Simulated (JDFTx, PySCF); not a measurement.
# BH2Br: results and run times by method

The system is BH2Br in a periodic box. A run at the G₀W₀@PBE0 level (4 atoms, 1×1×1 k mesh) finished in 5.6 s in PySCF, on 2 threads of an Arm Neoverse V2, building on an earlier run.

Cell: 4 atoms, edges of 12.000, 11.000 and 11.000 Å, angles of 90°. Single points, computed with PySCF 2.14.0. Settings: Gaussian basis def2-svp (all-electron); a 1×1×1 k mesh; no spin polarisation; integrals read from an earlier run. Each run used 2 threads of an Arm Neoverse V2.
- RPA@PBE (10 frozen bands; time includes a second solve with a finite-size correction): 9.1 s; correlation energy −3.343 eV/atom
- G₀W₀@PBE0 (10 frozen bands): 5.6 s; gap 10.21 eV

No ratio is drawn from the two times, because of a start from an earlier run. The 10.21 eV of G₀W₀@PBE0 is a quasiparticle gap; its starting point has 6.22 eV.

The cell is the same as above. Single point with forces, run with JDFTx 1.7.0 (patched build). Settings: plane waves to 1034 eV with PseudoDojo-SR-PBE-0.5-standard with smoothed tails; a 1×1×1 k mesh; no spin polarisation. PBE result: gap 3.97 eV, largest force 0.134 eV/Å.

The G₀W₀@PBE0 run was launched with `OMP_NUM_THREADS=2 python -u run.py > log`.

Times are wall-clock times, each measured once on a host shared with other jobs, which makes it rough. Gaps lie between the cell's highest filled and lowest empty level on the k mesh. The results hold for the settings shown, and need not be converged.
